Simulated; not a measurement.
# The cost of calculations on C2H5BN

C2H5BN (SMILES C[BH2-]C#N) has 9 atoms, and is taken here with a charge of −1 and with spin multiplicity 3, which need not be its ground state. A run at the PBE0/def2-TZVPD level (193 basis functions) needed 31 s, on 2 threads of an Intel Xeon Platinum 8259CL (Cascade Lake).

Neighbour distances: C–N 1.17 Å, B–C 1.60 to 1.64 Å, C–H 1.11 Å, B–H 1.24 Å. Single point, run with an electronic-structure code. Settings: def2-TZVPD (193 functions); unrestricted. PBE0 took 31 s on 2 threads of an Intel Xeon Platinum 8259CL (Cascade Lake). Result: energy −158.53491 hartree.

Another geometry was used too. Neighbour distances: C–N 1.16 Å, B–C 1.56 to 1.65 Å, C–H 1.09 Å, B–H 1.22 Å. Single point, computed with an electronic-structure code. Settings: def2-SVPD (120 functions); unrestricted; no search from other starts. r²SCAN-D4 took 6.6 s on 2 threads of an Intel Xeon Platinum 8259CL (Cascade Lake). Result: energy −158.44839 hartree.

The PBE0/def2-TZVPD run was launched with `dft run input.yaml --threads 2 --pin off --max-ram 4350MiB --events-out events.jsonl --progress --plain --runs-dir runs`.

Each time is the wall time of a single run on a host shared with other jobs, which makes it rough. The times of the program are those of a development build of December 2026. Unless noted, its times include a search for a lower state from other starts. The results hold for the settings shown, and need not be converged.
